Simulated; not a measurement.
# BH2F3: results and run times by method

BH2F3 has 6 atoms, and is taken here as neutral and with spin multiplicity 1. A run at the CCSD(T)/def2-TZVPP level (152 basis functions) needed 33 s, on 2 threads of an Arm Neoverse V1. Every run below took under a minute.

Neighbour distances: B–F 1.31 to 1.32 Å, F–H 0.92 Å, B–H 1.19 Å. No bond of normal length joins BHF2 and HF, which come within 2.55 Å. Single points, run with an electronic-structure code. Hardware for each run: 2 threads of an Arm Neoverse V1.

| Method | Basis | Energy (hartree) | Correlation energy (hartree) | HOMO–LUMO gap (eV) | Wall time | Notes |
| --- | --- | --- | --- | --- | --- | --- |
| LDA | def2-TZVPP (152 functions) | −323.63898 | – | – | 0.65 s |  |
| PBE-D4 | def2-TZVPP (152 functions) | −325.51473 | – | – | 1.1 s |  |
| B97M-V | def2-TZVPP (152 functions) | −325.74304 | – | – | 5.5 s |  |
| r²SCAN-D4 | def2-TZVPP (152 functions) | −325.70274 | – | – | 2.4 s |  |
| B3LYP-D4 | def2-TZVPP (152 functions) | −325.85686 | – | – | 1.4 s |  |
| PBE0-D4 | def2-TZVPP (152 functions) | −325.52111 | – | 10.74 | 1.4 s |  |
| ωB97M-V | def2-TZVPP (152 functions) | −325.75670 | – | – | 4.6 s |  |
| B2PLYP | def2-TZVPP (152 functions) | −325.66548 | – | – | 2.5 s | 4 frozen orbitals |
| MP2 | def2-QZVPP (288 functions) | −325.39841 | −0.94953 | – | 8.0 s | 4 frozen orbitals |
| RPA@PBE | def2-TZVPP (152 functions) | −325.70391 | −1.31570 | – | 2.7 s | 4 frozen orbitals |
| CCSD(T) | def2-TZVPP (152 functions) | −325.33614 | −0.90200 | – | 33 s | 4 frozen orbitals |

With matching settings and hardware, B2PLYP/def2-TZVPP took about 2.3 times as long as PBE-D4/def2-TZVPP, RPA@PBE/def2-TZVPP about 2.4 times and CCSD(T)/def2-TZVPP about 30 times. No ratio to PBE-D4/def2-TZVPP is drawn for MP2/def2-QZVPP, since the runs differ in settings.

The CCSD(T)/def2-TZVPP run was launched with `dft run in.yaml --threads 2 --pin off --events-out ev --progress --plain --max-ram 4352MiB`.

Each time is the wall time of a single run on a host shared with other jobs, which makes it rough. The times of the program are those of a development build of December 2026. Unless noted, its times include a search for a lower state from other starts. Results belong to these settings; their convergence is not shown here.
